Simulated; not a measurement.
The cost of calculations on Ru2Al5

Ru2Al5 has 7 atoms, and is taken here with a charge of −1 and with spin multiplicity 1. A run at the CCSD(T)/def2-SVPD level (188 basis functions) took 8.0 min, on 4 threads of an Intel Xeon at 2.5 GHz, building on an earlier run.

Neighbour distances: Ru–Ru 2.55 Å, Ru–Al 2.33 to 2.59 Å, Al–Al 2.82 to 2.96 Å. Single points, computed with an electronic-structure code. Settings: no search from other starts. Each one ran with 4 threads of an Intel Xeon at 2.5 GHz.

Method      Basis                       Energy (hartree)  Correlation energy (hartree)  HOMO–LUMO gap (eV)  Wall time  Notes
PBE-D4      def2-TZVPD (295 functions)  −1401.63837       –                             0.51                14 s       core potential; started from an earlier run; also forces
B97M-V      def2-TZVPD (295 functions)  −1401.84809       –                             0.62                33 s       core potential; started from an earlier run
r²SCAN-D4   def2-TZVPD (295 functions)  −1402.14194       –                             0.66                21 s       core potential; started from an earlier run
HF          STO-3G (99 functions)       −9989.88473       –                             5.65                10 s
PBE0-D4     def2-TZVPD (295 functions)  −1401.58503       –                             1.85                33 s       core potential; started from an earlier run
r²SCANh-D4  def2-TZVPD (295 functions)  −1402.06642       –                             1.18                32 s       core potential; started from an earlier run
ωB97X-V     def2-TZVPD (295 functions)  −1401.77539       –                             4.90                70 s       core potential; started from an earlier run
MP2         def2-TZVPD (295 functions)  −1399.47765       −1.75175                      –                   91 s       25 frozen orbitals; core potential; started from an earlier run
CCSD(T)     def2-SVPD (188 functions)   −1398.67305       −1.41178                      –                   8.0 min    25 frozen orbitals; core potential; started from an earlier run

No ratio to PBE-D4/def2-TZVPD is drawn for the higher levels, since the runs differ in settings. The highest filled level lies above zero in at least one run, where the extra charge is then held only by the finite basis. The T1 diagnostic reaches 0.067, so coupled cluster is less dependable here than usual.

The CCSD(T)/def2-SVPD run was launched with:
    dft run in.yaml --threads 4 --pin off --events-out ev --progress --plain --max-ram 4787MiB

Times are wall-clock times, each measured once on a host shared with other jobs, which makes it rough. The times of the program are those of a development build of December 2026. The results hold for the settings shown, and need not be converged.
